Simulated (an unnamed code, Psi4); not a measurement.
# WH2S2O2 at 13 levels of theory: results, times and hardware

WH2S2O2 (SMILES [OH][W]([OH])(=[S])=[S]) has 7 atoms, and is taken here as neutral and with spin multiplicity 1. A run at the CCSD(T)/def2-TZVPP level (230 basis functions) needed 4.1 min in the unnamed code, on 4 threads of an Arm Neoverse V1.

Neighbour distances: W–S 2.12 to 2.13 Å, W–O 1.87 Å, O–H 0.96 Å. Single points, run with the unnamed code. Settings: core potential. Each run used 4 threads of an Arm Neoverse V1.

| Method | Basis | Energy (hartree) | Correlation energy (hartree) | HOMO–LUMO gap (eV) | Dipole (D) | Wall time | Notes |
| --- | --- | --- | --- | --- | --- | --- | --- |
| LDA | def2-TZVPP (230 functions) | −1011.54599 | – | 2.81 | – | 1.6 s |  |
| BLYP-D4 | def2-TZVPP (230 functions) | −1015.43447 | – | 2.79 | – | 2.8 s |  |
| B97M-V | def2-TZVPP (230 functions) | −1015.18947 | – | 3.25 | – | 11 s |  |
| r²SCAN-D4 | def2-TZVPP (230 functions) | −1015.36168 | – | 3.13 | 3.60 | 7.5 s | also forces |
| BHLYP-D4 | def2-TZVPP (230 functions) | −1015.20913 | – | 6.41 | – | 4.3 s |  |
| HSE06-D4 | def2-TZVPP (230 functions) | −1014.96988 | – | 3.85 | – | 4.3 s |  |
| PBE0-D4 | def2-TZVPP (230 functions) | −1014.99115 | – | 4.61 | – | 3.8 s |  |
| PBE-QIDH | def2-TZVPP (230 functions) | −1014.69616 | – | – | – | 7.5 s | 12 frozen orbitals |
| MP2 | def2-QZVPP (395 functions) | −1014.10209 | −1.47654 | – | – | 19 s | 12 frozen orbitals |
| RPA@PBE | def2-TZVPP (230 functions) | −1014.46685 | −1.95719 | – | – | 7.0 s | 12 frozen orbitals |
| CCSD(T) | def2-TZVPP (230 functions) | −1013.97921 | −1.38401 | – | – | 4.1 min | 12 frozen orbitals |

On like hardware and at like settings, PBE-QIDH/def2-TZVPP took about 4.8 times as long as LDA/def2-TZVPP, RPA@PBE/def2-TZVPP about 4.5 times and CCSD(T)/def2-TZVPP about 160 times. No ratio to LDA/def2-TZVPP is drawn for r²SCAN-D4/def2-TZVPP or MP2/def2-QZVPP, since the runs differ in settings.

Neighbour distances: W–S 2.12 to 2.13 Å, W–O 1.87 Å, O–H 0.96 Å. Single points, computed with Psi4 1.11. Settings: density fitting; core potential. Hardware for each run: 2 threads of an AMD EPYC 7R43 (Zen 3).

| Method | Basis | Energy (hartree) | Correlation energy (hartree) | HOMO–LUMO gap (eV) | Dipole (D) | Notes |
| --- | --- | --- | --- | --- | --- | --- |
| PBE-D4 | def2-TZVPP (230 functions) | −1015.00647 | – | 2.83 | 3.50 |  |
| r²SCAN-D4 | def2-TZVPP (230 functions) | −1015.36191 | – | 3.13 | 3.60 |  |
| ωB97M-V | def2-TZVPP (230 functions) | −1015.24433 | – | 8.59 | 3.50 |  |
| MP2 | def2-QZVPP (395 functions) | −1014.10182 | −1.47638 | – | – | 12 frozen orbitals; density fitting for correlation |

No ratio to PBE-D4/def2-TZVPP is drawn for r²SCAN-D4/def2-TZVPP, ωB97M-V/def2-TZVPP or MP2/def2-QZVPP, since the runs differ in settings.

The CCSD(T)/def2-TZVPP run was launched with `dft run in.yaml --threads 4 --pin off --events-out ev --progress --plain --max-ram 10444MiB`.

Times are wall-clock times, each measured once on a host shared with other jobs, which makes it rough. The times of the unnamed code are those of a development build of December 2026. Unless noted, its times include a search for a lower state from other starts. The results hold for the settings shown, and need not be converged.
